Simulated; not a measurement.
# How long does CCSD(T) take for C2H3AlB?

C2H3AlB has 7 atoms, and is taken here as neutral and with spin multiplicity 2. A run at the CCSD(T)/def2-TZVPP level (177 basis functions) finished in 89 s, on 2 threads of an Arm Neoverse V1.

Neighbour distances include: Al–C 1.92 Å, C–C 1.37 Å, B–C 1.44 to 1.49 Å, Al–H 1.58 Å. Single points, run with an electronic-structure code. Settings: def2-TZVPP (177 functions); unrestricted. Each run used 2 threads of an Arm Neoverse V1.

| Method | Energy (hartree) | Correlation energy (hartree) | Wall time | Notes |
| --- | --- | --- | --- | --- |
| PBE-D4 | −344.90428 | – | 2.8 s |  |
| r²SCAN-D4 | −345.09709 | – | 7.0 s |  |
| B3LYP-D4 | −345.22450 | – | 3.8 s |  |
| PBE0-D4 | −344.94143 | – | 4.0 s |  |
| ωB97M-V | −345.12220 | – | 13 s |  |
| CCSD(T) | −344.50022 | −0.49726 | 89 s | 8 frozen orbitals |

No ratio to PBE-D4 is drawn for the higher levels, because of different settings or searches for a lower state.

The CCSD(T) run was launched with `dft run in.yaml --threads 2 --pin off --events-out ev --progress --plain --max-ram 4352MiB`.

Each time is the wall time of a single run on a shared host, where other jobs can slow it. The program was a development build of December 2026, and later builds may differ in speed. Unless noted, its times include a search for a lower state from other starts. The results hold for the settings shown, and need not be converged.
